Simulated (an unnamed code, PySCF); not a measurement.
# The cost of calculations on CH2F

CH2F has 4 atoms, and is taken here with a charge of +1 and with spin multiplicity 3, which need not be its ground state. A run at the CCSDT(Q)/cc-pVTZ level (88 basis functions) needed 32 s in the unnamed code, on one NVIDIA H100 GPU and 2 threads of an AMD EPYC 7R13 (Zen 3).

Neighbour distances: C–F 1.33 Å, C–H 1.08 Å. Single points, computed with the unnamed code.

| Method | Basis | Energy (hartree) | Correlation energy (hartree) | Wall time | Hardware | Notes |
| --- | --- | --- | --- | --- | --- | --- |
| PBE | cc-pVTZ (88 functions) | −138.48286 | – | 5.5 s | 1 × NVIDIA H100 + 2 threads, AMD EPYC 7R13 (Zen 3) | unrestricted |
| r²SCAN | cc-pVTZ (88 functions) | −138.56514 | – | 7.0 s | 1 × NVIDIA H100 + 2 threads, AMD EPYC 7R13 (Zen 3) | unrestricted |
| HF | cc-pVTZ (88 functions) | −137.97774 | – | 1.1 s | 1 thread, AMD EPYC 7R13 (Zen 3) | unrestricted |
| B3LYP | cc-pVTZ (88 functions) | −138.62355 | – | 7.0 s | 1 × NVIDIA H100 + 2 threads, AMD EPYC 7R13 (Zen 3) | unrestricted |
| PBE0 | cc-pVTZ (88 functions) | −138.47654 | – | 8.5 s | 1 × NVIDIA H100 + 2 threads, AMD EPYC 7R13 (Zen 3) | unrestricted |
| ωB97M-V | cc-pVTZ (88 functions) | −138.56768 | – | 8.0 s | 1 × NVIDIA H100 + 2 threads, AMD EPYC 7R13 (Zen 3) | unrestricted |
| B2PLYP | cc-pVTZ (88 functions) | −138.52481 | – | 8.0 s | 1 × NVIDIA H100 + 2 threads, AMD EPYC 7R13 (Zen 3) | 2 frozen orbitals; unrestricted |
| RPA@PBE | cc-pVTZ (88 functions) | −138.57149 | −0.63622 | 7.5 s | 1 × NVIDIA H100 + 2 threads, AMD EPYC 7R13 (Zen 3) | 2 frozen orbitals; unrestricted |
| SC-NEVPT2(16,9) | cc-pVDZ (38 functions) | −138.13051 | – | 0.61 s | 1 thread, Arm Neoverse V1 | restricted open-shell |
| CCSD(T) | cc-pVTZ (88 functions) | −138.37333 | −0.39558 | 10 s | 1 × NVIDIA H100 + 2 threads, AMD EPYC 7R13 (Zen 3) | 2 frozen orbitals; unrestricted |
| CCSD(T) | def2-QZVPP (174 functions) | −138.41289 | −0.42183 | 14 s | 4 threads, Arm Neoverse V2 | 2 frozen orbitals; unrestricted |
| CCSDT(Q) | cc-pVTZ (88 functions) | −138.37614 | −0.39840 | 32 s | 1 × NVIDIA H100 + 2 threads, AMD EPYC 7R13 (Zen 3) | 2 frozen orbitals; unrestricted |

No ratio to PBE/cc-pVTZ is drawn for the higher levels, because of different hardware or settings or searches for a lower state. CCSDT(Q)/cc-pVTZ lies 2.81 millihartree below CCSD(T)/cc-pVTZ. The T1 diagnostic reaches 0.076, so coupled cluster is less dependable here than usual.

Another geometry was used too. Neighbour distances: C–F 1.33 Å, C–H 1.09 Å. Single points, run with PySCF 2.14.0 (with in-house routines). Settings: unrestricted. Each run used 1 thread of an Arm Neoverse V1.

| Method | Basis | Energy (hartree) | Correlation energy (hartree) | Notes |
| --- | --- | --- | --- | --- |
| HF | jun-cc-pV(T+d)Z (106 functions) | −137.98140 | – | density fitting |
| ωB97X-D3(BJ) | ma-def2-TZVP (82 functions) | −138.64816 | – | density fitting |
| MP2 | jun-cc-pV(T+d)Z (106 functions) | −138.32649 | −0.34506 | 2 frozen orbitals |

No ratio to HF/jun-cc-pV(T+d)Z is drawn for ωB97X-D3(BJ)/ma-def2-TZVP or MP2/jun-cc-pV(T+d)Z, since the runs differ in settings.

The CCSDT(Q)/cc-pVTZ run was launched with `dft run in.yaml --threads 2 --pin off --events-out ev --progress --plain --max-ram 24576MiB --backend cuda --devices 0, --max-vram 18GiB`.

Times are wall-clock times, each measured once on a shared host, where other jobs can slow it. Other jobs may have used the GPU too. The unnamed code was a development build of December 2026, and later builds may differ in speed. Unless noted, its times include a search for a lower state from other starts. The results hold for the settings shown, and need not be converged.
